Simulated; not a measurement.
# AlB17N17: results and run times by method

The system is a supercell of composition AlB17N17 with a charge of +3 per cell. A run at the HSE06 level (35 atoms, 1×1×1 shifted k mesh) took 13 s, on one NVIDIA H100 GPU and 2 threads of an AMD EPYC 7R13 (Zen 3).

Cell: 35 atoms, edges of 7.465, 7.465 and 6.495 Å, angles of 90°, 90° and 120°, 8.96 Å³ per atom. Single points with forces, computed with an electronic-structure code. Settings: no spin polarisation. Each run used one NVIDIA H100 GPU and 2 threads of an AMD EPYC 7R13 (Zen 3).
- LDA (plane waves to 420 eV with PAW (an earlier set); 1×1×1 shifted mesh): 4.1 s; gap 0.32 eV, largest force 0.265 eV/Å
- PBE (plane waves to 420 eV with PAW (an earlier set); 2×2×2 shifted mesh): 4.7 s; gap 0.11 eV, largest force 0.612 eV/Å
- r²SCAN (plane waves to 500 eV with PAW (an earlier set); 1×1×1 shifted mesh): 5.2 s; gap 0.34 eV, largest force 0.289 eV/Å
- HSE06 (plane waves to 420 eV with PAW (an earlier set); 1×1×1 shifted mesh): 13 s; gap 0.81 eV, largest force 0.368 eV/Å

No ratio to PBE is drawn for r²SCAN or HSE06, since the runs differ in settings. The gap is 0.49 eV wider with HSE06 than with LDA. At one k point in this cell, the results of HSE06 may be off.

Times are wall-clock times, each measured once on a shared host, where other jobs can slow it. Other jobs may have used the GPU too. The program was a development build of December 2026, and later builds may differ in speed. Gaps lie between the cell's highest filled and lowest empty level on the k mesh. The 1×1×1 mesh is coarse, and a denser one would cost more. The results hold for the settings shown, and need not be converged.
